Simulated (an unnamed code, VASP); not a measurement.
# Li2TlH3: results and run times by method

The system is a periodic cell of composition Li2TlH3. A relaxation of cell and atoms at the r²SCAN+rVV10 level (6 atoms, 6×8×6 k mesh) took 1.8 h in VASP, with 1 MPI rank on an AMD EPYC (Zen 5).

Starting cell: 6 atoms, edges of 5.171, 2.803 and 5.162 Å, angles of 90°, 119.8° and 90°, 10.82 Å³ per atom. Relaxation of cell and atoms, computed with VASP 6.6.1. Settings: plane waves to 830 eV with PAW (H, Li_sv, Tl_d); a 6×8×6 k mesh; no spin polarisation. r²SCAN+rVV10 took 1.8 h with 1 MPI rank on an AMD EPYC (Zen 5). Result: relaxed volume 10.99 Å³/atom, gap 0.10 eV.

The time of r²SCAN+rVV10 includes a first relaxation with PBE, which took 29 min.

Starting cell: 6 atoms, edges of 3.678, 3.229 and 6.528 Å, angles of 90°, 90.1° and 90°, 12.92 Å³ per atom. Relaxation of cell and atoms, computed with the unnamed code. Settings: plane waves to 420 eV with PAW; a 6×6×4 k mesh; no spin polarisation; PBEsol. Result: relaxed volume 10.82 Å³/atom, no gap.

Each step of the r²SCAN+rVV10 run was launched with `mpirun -np 1 vasp_std > vasp.out`.

Each time is the wall time of a single run on a shared host, where other jobs can slow it. The unnamed code was a development build of December 2026. Gaps are read on the k mesh, which can miss the band edges. The results hold for the settings shown, and need not be converged.
